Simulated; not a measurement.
# How long does PBE0 take for CH4BInO?

CH4BInO has 8 atoms, and is taken here with a charge of +1 and with spin multiplicity 2. A run at the PBE0/x2c-TZVPPall level (209 basis functions) finished in 16 s, on 2 threads of an Arm Neoverse V1.

Neighbour distances include: In–B 2.23 Å, C–O 1.48 Å, B–O 1.34 Å, B–C 1.53 Å. Single points with forces, computed with an electronic-structure code. Settings: unrestricted. Each run used 2 threads of an Arm Neoverse V1.

| Method | Basis | Energy (hartree) | Wall time | Notes |
| --- | --- | --- | --- | --- |
| revPBE-D3(BJ)-ATM | def2-TZVPP (199 functions) | −330.41925 | 12 s | core potential |
| PBE0 | x2c-TZVPPall (209 functions) | −6020.87733 | 16 s |  |

No cost ratio is given, since the runs differ in settings.

The PBE0/x2c-TZVPPall run was launched with `dft run in.yaml --threads 2 --pin off --events-out ev --progress --plain --max-ram 4352MiB`.

Each time is the wall time of a single run on a host shared with other jobs, which makes it rough. The program was a development build of December 2026, and later builds may differ in speed. Unless noted, its times include a search for a lower state from other starts. The results hold for the settings shown, and need not be converged.
